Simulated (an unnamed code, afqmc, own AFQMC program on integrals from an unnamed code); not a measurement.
# Timings for GeNH2: PBE, CCSDT(Q) and more

GeNH2 has 4 atoms, and is taken here as neutral and with spin multiplicity 4, which need not be its ground state. A run at the CCSDT(Q)/cc-pVDZ level (51 basis functions) took 37 s in the unnamed code, on 1 thread of an Arm Neoverse V1.

Neighbour distances: Ge–N 1.93 Å, Ge–H 1.56 Å, N–H 1.03 Å. The geometry need not be a minimum. Single points, computed with the unnamed code.

| Method | Basis | Energy (hartree) | Correlation energy (hartree) | Wall time | Hardware | Notes |
| --- | --- | --- | --- | --- | --- | --- |
| LDA | cc-pVDZ (51 functions) | −2129.12279 | – | 0.96 s | 1 thread, Arm Neoverse V1 | unrestricted |
| PBE | cc-pVDZ (51 functions) | −2132.38261 | – | 1.6 s | 1 thread, Arm Neoverse V1 | unrestricted |
| r²SCAN | cc-pVDZ (51 functions) | −2132.72955 | – | 4.0 s | 1 thread, Arm Neoverse V1 | unrestricted |
| HF | cc-pVDZ (51 functions) | −2130.83815 | – | 1.1 s | 1 thread, Arm Neoverse V1 | unrestricted |
| B3LYP | cc-pVDZ (51 functions) | −2132.81218 | – | 2.5 s | 1 thread, Arm Neoverse V1 | unrestricted |
| PBE0 | cc-pVDZ (51 functions) | −2132.44065 | – | 2.6 s | 1 thread, Arm Neoverse V1 | unrestricted |
| ωB97M-V | cc-pVDZ (51 functions) | −2132.62225 | – | 12 s | 1 thread, Arm Neoverse V1 | unrestricted |
| B2PLYP | cc-pVDZ (51 functions) | −2132.29060 | – | 2.8 s | 1 thread, Arm Neoverse V1 | 15 frozen orbitals; unrestricted |
| MP2 | cc-pVDZ (51 functions) | −2131.03275 | −0.20315 | 1.4 s | 1 thread, Arm Neoverse V1 | 15 frozen orbitals; restricted open-shell |
| RPA@PBE | cc-pVDZ (51 functions) | −2131.17901 | −0.37341 | 2.2 s | 1 thread, Arm Neoverse V1 | 15 frozen orbitals; unrestricted |
| SC-NEVPT2(5,5) | cc-pVDZ (51 functions) | −2131.03349 | – | 2.1 s | 1 thread, Arm Neoverse V1 | frozen core; restricted open-shell |
| CCSD(T) | cc-pVDZ (51 functions) | −2131.07025 | −0.23210 | 2.9 s | 1 thread, Arm Neoverse V1 | 15 frozen orbitals; unrestricted |
| CCSD(T) | cc-pVTZ (101 functions) | −2131.21585 | −0.28642 | 12 s | 1 × NVIDIA H100 + 2 threads, AMD EPYC 7R13 (Zen 3) | 15 frozen orbitals; unrestricted; also forces |
| CCSDT | cc-pVDZ (51 functions) | −2131.07089 | −0.24135 | 38 s | 1 thread, Intel Xeon at 2.5 GHz | 15 frozen orbitals; restricted open-shell; density fitting |
| CCSDT(Q) | cc-pVDZ (51 functions) | −2131.07185 | −0.23370 | 37 s | 1 thread, Arm Neoverse V1 | 15 frozen orbitals; unrestricted |

No ratio to PBE/cc-pVDZ is drawn for the higher levels, because of different hardware or settings or searches for a lower state. CCSDT(Q)/cc-pVDZ lies 1.60 millihartree below CCSD(T)/cc-pVDZ.

Another geometry was used too. Neighbour distances: Ge–N 1.71 Å, Ge–H 1.58 Å, N–H 1.01 Å. Single points, computed with afqmc (an in-house AFQMC program). Settings: unrestricted; 11 correlated electrons; integrals made beforehand.

| Method | Basis | Energy (hartree) | Hardware | Notes |
| --- | --- | --- | --- | --- |
| AFQMC/CISD | cc-pVDZ (51 functions) | −2131.04233 | 1 thread, Intel Xeon 6975P-C (Granite Rapids) | phaseless, with the CISD trial state; statistical error 0.36 millihartree |
| AFQMC/CISD | cc-pVTZ (101 functions) | −2131.19242 | 1 × NVIDIA H100 + 2 threads, AMD EPYC 7R13 (Zen 3) | phaseless, with the CISD trial state; statistical error 0.19 millihartree |

The CCSDT(Q)/cc-pVDZ run was launched with `dft run in.yaml --threads 1 --pin off --events-out ev --progress --plain --max-ram 1382MiB`.

Times are wall-clock times, each measured once on a shared host, where other jobs can slow it. Other jobs may have used the GPU too. The times of the unnamed code are those of a development build of December 2026. Unless noted, its times include a search for a lower state from other starts. The results hold for the settings shown, and need not be converged.
